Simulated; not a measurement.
# CH7BGeSi: results and run times by method

CH7BGeSi (SMILES B[CH2][GeH]=[SiH2]) has 11 atoms, and is taken here as neutral and with spin multiplicity 1. A run at the r²SCAN-D4/def2-SVP level (113 basis functions) needed 1.3 s, on 2 threads of an Intel Xeon 6975P-C (Granite Rapids).

Neighbour distances include: Ge–Si 2.38 Å, Ge–C 2.12 Å, B–C 1.53 Å, Ge–H 1.67 Å. Single points, computed with an electronic-structure code. Hardware for each run: 2 threads of an Intel Xeon 6975P-C (Granite Rapids).

| Method | Basis | Energy (hartree) | HOMO–LUMO gap (eV) | Wall time | Notes |
| --- | --- | --- | --- | --- | --- |
| r²SCAN-D4 | def2-SVP (113 functions) | −2433.08029 | 1.96 | 1.3 s | no search from other starts |
| HF | STO-3G (44 functions) | −2403.07895 | – | 0.16 s |  |

No ratio is drawn from the two times, since the runs differ in settings.

The r²SCAN-D4/def2-SVP run was launched with `dft run input.yaml --threads 2 --pin off --max-ram 4350MiB --events-out events.jsonl --progress --plain --runs-dir runs`.

Times are wall-clock times, each measured once on a shared host, where other jobs can slow it. The times of the program are those of a development build of December 2026. Unless noted, its times include a search for a lower state from other starts. Results belong to these settings; their convergence is not shown here.
